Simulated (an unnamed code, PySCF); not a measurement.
# C4H7N2 at 6 levels of theory: results, times and hardware

C4H7N2 (SMILES C[N+](C)=CC#N) has 13 atoms, and is taken here with a charge of +1 and with spin multiplicity 1. A run at the CCSD(T)/def2-SVP level (119 basis functions) needed 25 s in the unnamed code, on 2 threads of an Intel Xeon at 2.7 GHz.

Neighbour distances: C–N 1.14 to 1.44 Å, C–C 1.41 Å, C–H 1.09 Å. TDDFT calculations with polarisability, run with PySCF 2.14.0 (with in-house routines). Settings: density fitting. Each run used 1 thread of an Arm Neoverse V2.
- BLYP (3-21G, 68 functions; 1 singlet and 2 triplets): lowest singlet excitation 4.57 eV, HOMO–LUMO gap 4.22 eV
- PBE0 (def2-SVPD, 176 functions; 6 singlets and 2 triplets): lowest singlet excitation 5.02 eV, HOMO–LUMO gap 6.27 eV
- ωB97X-D (pcJ-1, 232 functions; 3 singlets; Tamm–Dancoff): lowest singlet excitation 5.25 eV, HOMO–LUMO gap 9.87 eV

No ratio to BLYP/3-21G is drawn for PBE0/def2-SVPD or ωB97X-D/pcJ-1, since the runs differ in settings.

Another geometry was used too. Neighbour distances: C–N 1.16 to 1.46 Å, C–C 1.42 Å, C–H 1.10 Å. Single points, run with the unnamed code. Each run used 2 threads of an Intel Xeon at 2.7 GHz.
- MP2 (def2-TZVPP, 284 functions; 6 frozen orbitals): 17 s; energy −265.29932 hartree, correlation energy −1.03645 hartree
- CCSD(T) (def2-SVP, 119 functions; 6 frozen orbitals): 25 s; energy −264.90190 hartree, correlation energy −0.93735 hartree

No cost ratio is given, since the runs differ in settings.

Neighbour distances: C–N 1.14 to 1.44 Å, C–C 1.41 Å, C–H 1.09 Å. Single point, computed with the unnamed code. Settings: def2-SVP (119 functions); no search from other starts. r²SCAN-D4 took 2.6 s on 2 threads of an Intel Xeon at 2.7 GHz. Result: energy −265.47076 hartree.

The CCSD(T)/def2-SVP run was launched with `dft run input.yaml --threads 2 --pin off --max-ram 4350MiB --events-out events.jsonl --progress --plain --runs-dir runs`.

Each time is the wall time of a single run on a host shared with other jobs, which makes it rough. The times of the unnamed code are those of a development build of December 2026. Unless noted, its times include a search for a lower state from other starts. The results hold for the settings shown, and need not be converged.
